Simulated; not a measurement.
# Timings for YPdSb: PBE and r²SCAN

The system is a crystal of composition YPdSb. A relaxation of cell and atoms at the r²SCAN level (3 atoms, 10×10×10 k mesh) finished in 22 s, on 1 thread of an AMD EPYC 9R45 (Zen 5).

Starting cell: 3 atoms, space group F-43m, edges of 4.651 Å, angles of 60°, 23.71 Å³ per atom. Relaxations of cell and atoms, computed with an electronic-structure code. Settings: a 10×10×10 k mesh; no spin polarisation.
- PBE (plane waves to 420 eV with PAW): 41 s on 1 thread of an Arm Neoverse V1; relaxed volume 24.03 Å³/atom, gap 0.23 eV
- r²SCAN (plane waves to 500 eV with PAW): 22 s on 1 thread of an AMD EPYC 9R45 (Zen 5); relaxed volume 23.68 Å³/atom, gap 0.29 eV

No ratio is drawn from the two times, since the runs differ in hardware and settings.

The r²SCAN run was launched with `dft run input.yaml --threads 1 --pin off --max-ram 2560MiB --backend cpu --events-out ev --progress --plain --runs-dir out`.

Each time is the wall time of a single run on a shared host, where other jobs can slow it. The program was a development build of December 2026, and later builds may differ in speed. Gaps are read on the k mesh, which can miss the band edges. Results belong to these settings; their convergence is not shown here.
